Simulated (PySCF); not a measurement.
# What CAM-B3LYP and PBE0 cost for C6H3FO2S

C6H3FO2S (SMILES C#CC1=C(F)C=CS1(=O)=O) has 13 atoms, and is taken here as neutral and with spin multiplicity 1. A TDDFT calculation at the PBE0/def2-SVPD level (240 basis functions) needed 49 s in PySCF, on 1 thread of an Arm Neoverse V2.

Neighbour distances include: S–O 1.43 Å, C–S 1.81 to 1.83 Å, C–F 1.34 Å, C–C 1.20 to 1.45 Å. TDDFT calculation with polarisability and fields on a grid, computed with PySCF 2.14.0 (with in-house routines). Settings: def2-SVPD (240 functions); density fitting. PBE0 (6 singlets and 2 triplets) took 49 s on 1 thread of an Arm Neoverse V2. Result: lowest singlet excitation 3.75 eV, HOMO–LUMO gap 4.47 eV.

Another geometry was used too. Neighbour distances include: S–O 1.45 Å, C–S 1.78 to 1.81 Å, C–F 1.31 Å, C–C 1.21 to 1.46 Å. TDDFT calculation with polarisability, run with PySCF 2.14.0 (with in-house routines). Settings: def2-SVPD (240 functions); density fitting; continuum solvent, acetonitrile. CAM-B3LYP (6 singlets) took 1.7 min on 1 thread of an Arm Neoverse N1. Result: lowest singlet excitation 3.84 eV, HOMO–LUMO gap 6.77 eV.

Times are wall-clock times, each measured once on a host shared with other jobs, which makes it rough. The results hold for the settings shown, and need not be converged.
